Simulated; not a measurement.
# What PBE and r²SCAN cost for Rb2LiBa8Sb6O2

The system is a crystal of composition Rb2LiBa8Sb6O2. A run at the r²SCAN level (19 atoms, 4×4×4 k mesh) took 6.4 min, on 2 threads of an Arm Neoverse V1. Every run below took under ten minutes.

Cell: 19 atoms, space group Fmm2, edges of 10.757, 9.186 and 10.649 Å, angles of 65.2°, 50.8° and 64°, 37.77 Å³ per atom. Single points with forces, stress, populations and field gradients, run with an electronic-structure code. Settings: a 4×4×4 k mesh; no spin polarisation. Each one ran with 2 threads of an Arm Neoverse V1.
- PBE (plane waves to 420 eV with PAW): 3.3 min; no gap, pressure −0.5 GPa, largest force 0.234 eV/Å
- r²SCAN (plane waves to 500 eV with PAW): 6.4 min; no gap, pressure −0.8 GPa, largest force 0.249 eV/Å

No cost ratio is given, since the runs differ in settings.

The r²SCAN run was launched with `dft run input.yaml --threads 2 --pin off --max-ram 5120MiB --backend cpu --events-out ev --progress --plain --runs-dir out`.

Each time is the wall time of a single run on a shared host, where other jobs can slow it. The program was a development build of December 2026, and later builds may differ in speed. Results belong to these settings; their convergence is not shown here.
